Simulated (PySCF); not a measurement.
# The cost of calculations on C4H5NO

C4H5NO (SMILES O=CNC1C=C1) has 11 atoms, and is taken here as neutral and with spin multiplicity 1. A TDDFT calculation at the PBE0/def2-SVPD level (163 basis functions) took 13 s in PySCF, on 1 thread of an Arm Neoverse V1. Every run below took under a minute.

Neighbour distances include: C–O 1.21 Å, C–N 1.35 to 1.44 Å, C–C 1.30 to 1.49 Å, N–H 1.01 Å. TDDFT calculations with polarisability, run with PySCF 2.14.0 (with in-house routines). Settings: density fitting. Each run used 1 thread of an Arm Neoverse V1.

| Method | Basis | Lowest singlet excitation (eV) | HOMO–LUMO gap (eV) | Wall time | Notes |
| --- | --- | --- | --- | --- | --- |
| OPBE | MINI (35 functions) | 3.12 | 3.09 | 4.0 s | 6 singlets and 2 triplets |
| PBE0 | def2-SVPD (163 functions) | 5.15 | 6.56 | 13 s | 6 singlets and 2 triplets |

No cost ratio is given, since the runs differ in settings.

Times are wall-clock times, each measured once on a host shared with other jobs, which makes it rough. The results hold for the settings shown, and need not be converged.
